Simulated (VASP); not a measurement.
# Ba2FeCuO6 at 2 levels of theory: results, times and hardware

The system is a crystal of composition Ba2FeCuO6 with a charge of +1 per cell. A run at the r²SCAN level (10 atoms, 6×6×6 k mesh) took 23 min in VASP, with 1 MPI rank on an Intel Xeon.

Cell: 10 atoms, space group I4/m, edges of 5.292, 5.292 and 5.544 Å, angles of 61.5°, 61.5° and 90°, 11.46 Å³ per atom. Single points with forces and stress, run with VASP 6.6.1. Settings: no spin polarisation.
- RPBE (plane waves to 600 eV with PAW (Ba_sv, Cu, Fe, O); 5×5×5 mesh; also fields on a grid): 5.5 min with 1 MPI rank on an AMD EPYC 7R13 (Zen 3); no gap, largest force 0.485 eV/Å
- r²SCAN (plane waves to 660 eV with PAW (Ba_sv, Cu, Fe, O); 6×6×6 mesh): 23 min with 1 MPI rank on an Intel Xeon; no gap, largest force 0.232 eV/Å

No ratio is drawn from the two times, since the runs differ in hardware and settings. The time of r²SCAN includes a first step with PBE, which took 9.0 min. A busy host probably lengthened the run of RPBE.

Each step of the r²SCAN run was launched with `mpirun -np 1 vasp_std > vasp.out`.

Each time is the wall time of a single run on a host shared with other jobs, which makes it rough. The results hold for the settings shown, and need not be converged.
